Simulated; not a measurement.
Timings for Ca2O: PBE, CCSD(T) and more

Ca2O has 3 atoms, and is taken here as neutral and with spin multiplicity 1. A run at the CCSD(T)/def2-TZVPP level (103 basis functions) finished in 2.7 s, on 4 threads of an Arm Neoverse V2, building on an earlier run. Every run below took under ten seconds.

Neighbour distances: Ca–Ca 3.34 Å, Ca–O 1.97 to 1.98 Å. Single points, computed with an electronic-structure code. Hardware for each run: 4 threads of an Arm Neoverse V2.

Method     Basis                       Energy (hartree)  Correlation energy (hartree)  HOMO–LUMO gap (eV)  Wall time  Notes
PBE-D4     def2-TZVP (103 functions)   −1429.97198       –                             0.75                0.60 s     no search from other starts; started from an earlier run
revPBE-D4  def2-TZVP (103 functions)   −1430.26062       –                             0.74                0.65 s     no search from other starts; started from an earlier run
r²SCAN-D4  def2-TZVP (103 functions)   −1430.36890       –                             0.80                1.5 s      no search from other starts; started from an earlier run
HF         def2-TZVP (103 functions)   −1428.43361       –                             3.63                0.35 s     no search from other starts; started from an earlier run
B3LYP-D4   6-31G (63 functions)        −1430.40781       –                             1.35                0.75 s     no search from other starts
LC-ωPBE    def2-TZVP (103 functions)   −1430.09600       –                             3.88                0.85 s     no search from other starts; started from an earlier run
PBE0-D4    def2-TZVP (103 functions)   −1430.04275       –                             1.52                0.95 s     started from an earlier run
B2PLYP     def2-TZVP (103 functions)   −1430.13393       –                             –                   1.3 s      11 frozen orbitals; no search from other starts; started from an earlier run
MP2        def2-TZVP (103 functions)   −1429.10474       −0.67111                      –                   0.55 s     11 frozen orbitals; no search from other starts; started from an earlier run
RPA@PBE    def2-TZVP (103 functions)   −1429.41384       −1.03410                      –                   1.7 s      11 frozen orbitals; no search from other starts; started from an earlier run
CCSD(T)    def2-TZVPP (103 functions)  −1429.15291       −0.71928                      –                   2.7 s      11 frozen orbitals; no search from other starts; started from an earlier run

No ratio to PBE-D4/def2-TZVP is drawn for the higher levels, because of different settings or a start from an earlier run.

The CCSD(T)/def2-TZVPP run was launched with:
    dft run in.yaml --threads 4 --pin off --events-out ev --progress --plain --max-ram 3916MiB

Times are wall-clock times, each measured once on a shared host, where other jobs can slow it. The program was a development build of December 2026, and later builds may differ in speed. Unless noted, its times include a search for a lower state from other starts. Results belong to these settings; their convergence is not shown here.
